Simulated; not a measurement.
The cost of calculations on C2H6FSb

C2H6FSb has 10 atoms, and is taken here as neutral and with spin multiplicity 3, which need not be its ground state. A run at the PBE0-D4/def2-TZVP level (179 basis functions) finished in 3.9 s, on 4 threads of an Arm Neoverse V1.

Neighbour distances: Sb–F 1.96 Å, C–Sb 2.17 Å, C–H 1.10 Å. Single points, computed with an electronic-structure code. Settings: def2-TZVP (179 functions); unrestricted; no search from other starts; core potential. Hardware for each run: 4 threads of an Arm Neoverse V1.

Method     Energy (hartree)  Wall time  Notes
PBE-D4     −419.67883        2.5 s      started from an earlier run
r²SCAN-D4  −419.88815        6.5 s      started from an earlier run
PBE0-D4    −419.69672        3.9 s

No ratio to PBE-D4 is drawn for r²SCAN-D4 or PBE0-D4, because of different settings or a start from an earlier run.

The PBE0-D4 run was launched with:
    dft run in.yaml --threads 4 --pin off --events-out ev --progress --plain --max-ram 3916MiB

Times are wall-clock times, each measured once on a shared host, where other jobs can slow it. The times of the program are those of a development build of December 2026. The results hold for the settings shown, and need not be converged.
